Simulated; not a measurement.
# How long does CCSD(T) take for C6H3FOS?

C6H3FOS (SMILES Fc1cc2sccc2o1) has 12 atoms, and is taken here as neutral and with spin multiplicity 1. A run at the CCSD(T)/def2-SVP level (145 basis functions) took 37 s, on 4 threads of an Arm Neoverse V2.

Neighbour distances include: C–S 1.73 to 1.75 Å, C–F 1.31 Å, C–O 1.35 to 1.37 Å, C–C 1.37 to 1.44 Å. Single points, computed with an electronic-structure code. Each run used 4 threads of an Arm Neoverse V2.

| Method | Basis | Energy (hartree) | Correlation energy (hartree) | Wall time | Notes |
| --- | --- | --- | --- | --- | --- |
| MP2 | def2-TZVPP (332 functions) | −802.47855 | −1.58168 | 11 s | 13 frozen orbitals |
| CCSD(T) | def2-SVP (145 functions) | −801.63626 | −1.34950 | 37 s | 13 frozen orbitals |

No cost ratio is given, since the runs differ in settings.

Another geometry was used too. Neighbour distances include: C–S 1.72 to 1.74 Å, C–F 1.32 Å, C–O 1.35 Å, C–C 1.36 to 1.42 Å. Single point, computed with an electronic-structure code. Settings: def2-SVP (145 functions); no search from other starts. r²SCAN-D4 took 1.6 s on 4 threads of an Arm Neoverse V2. Result: energy −803.00189 hartree.

The CCSD(T)/def2-SVP run was launched with `dft run input.yaml --threads 4 --pin off --max-ram 7830MiB --events-out events.jsonl --progress --plain --runs-dir runs`.

Each time is the wall time of a single run on a shared host, where other jobs can slow it. The times of the program are those of a development build of December 2026. Unless noted, its times include a search for a lower state from other starts. Results belong to these settings; their convergence is not shown here.
